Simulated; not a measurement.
What PBE0 and CCSD(T) cost for CBrCl2F

CBrCl2F has 5 atoms, and is taken here with a charge of +1 and with spin multiplicity 2. A run at the CCSD(T)/def2-SVP level (96 basis functions) finished in 1.7 min, on 1 thread of an Arm Neoverse V1. Every run below took under five minutes.

Neighbour distances: C–Br 1.94 Å, C–Cl 1.76 Å, C–F 1.33 Å. Single points, run with an electronic-structure code. Settings: def2-SVP (96 functions); unrestricted. Each one ran with 1 thread of an Arm Neoverse V1.

Method   Energy (hartree)  Correlation energy (hartree)  Wall time  Notes
MP2      −3628.37138       −0.80257                      32 s       21 frozen orbitals
CCSD     −3628.40301       −0.83420                      74 s       21 frozen orbitals
CCSD(T)  −3628.42765       −0.85883                      1.7 min    21 frozen orbitals

No ratio to MP2 is drawn for CCSD or CCSD(T), because of searches for a lower state. MP2 gives 93 % of the correlation energy of CCSD(T).

Neighbour distances: C–Br 1.94 Å, C–Cl 1.76 Å, C–F 1.33 Å. Single point, computed with an electronic-structure code. Settings: def2-TZVPD (226 functions); unrestricted. PBE0 took 3.3 min on 1 thread of an AMD EPYC (Zen 3). Result: energy −3631.43662 hartree.

The CCSD(T)/def2-SVP run was launched with:
    dft run molecule.yaml --threads 1 --pin off --max-ram 3480MiB --events-out events.jsonl --progress --plain --runs-dir runs

Each time is the wall time of a single run on a shared host, where other jobs can slow it. The program was a development build of December 2026, and later builds may differ in speed. Unless noted, its times include a search for a lower state from other starts. Results belong to these settings; their convergence is not shown here.
